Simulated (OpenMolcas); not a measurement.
# N2H4 at 6 levels of theory: results, times and hardware

N2H4 (SMILES NN) has 6 atoms, and is taken here as neutral and with spin multiplicity 3, which need not be its ground state. A run at the CCSD(T)/STO-3G level (14 basis functions) needed 3.3 s in OpenMolcas, on 1 thread of an Intel Xeon Platinum 8488C (Sapphire Rapids). Every run below took under a minute.

Neighbour distances: N–N 1.42 Å, N–H 1.01 Å. Single points, computed with OpenMolcas 26.06.
- PBE (STO-3G, 14 functions; unrestricted): 9.3 s on 1 thread of an Intel Xeon Platinum 8488C (Sapphire Rapids); energy −109.85138 hartree, dipole 1.14 D
- r²SCAN (STO-3G, 14 functions; unrestricted): 13 s on 1 thread of an Intel Xeon Platinum 8488C (Sapphire Rapids); energy −109.93515 hartree, dipole 1.17 D
- HF (6-311++G(3df,3pd), 150 functions; unrestricted): 55 s on 1 thread of an Arm Neoverse V1; energy −111.01055 hartree, dipole 3.27 D
- B3LYP (STO-3G, 14 functions; unrestricted): 8.7 s on 1 thread of an Intel Xeon Platinum 8488C (Sapphire Rapids); energy −109.97848 hartree, dipole 1.16 D
- PBE0 (STO-3G, 14 functions; unrestricted): 7.5 s on 1 thread of an Intel Xeon Platinum 8488C (Sapphire Rapids); energy −109.86647 hartree, dipole 1.19 D
- CCSD(T) (STO-3G, 14 functions; 2 frozen orbitals; restricted open-shell): 3.3 s on 1 thread of an Intel Xeon Platinum 8488C (Sapphire Rapids); energy −109.44382 hartree

On like hardware and at like settings, r²SCAN/STO-3G took about 1.4 times as long as PBE/STO-3G, and PBE0/STO-3G about 0.81 times. A ratio under one can come from fewer iterations or a quieter host. No ratio to PBE/STO-3G is drawn for CCSD(T)/STO-3G, since the runs differ in settings.

The CCSD(T)/STO-3G run was launched with `pymolcas run.inp > run.log`.

Each time is the wall time of a single run on a shared host, where other jobs can slow it. Results belong to these settings; their convergence is not shown here.
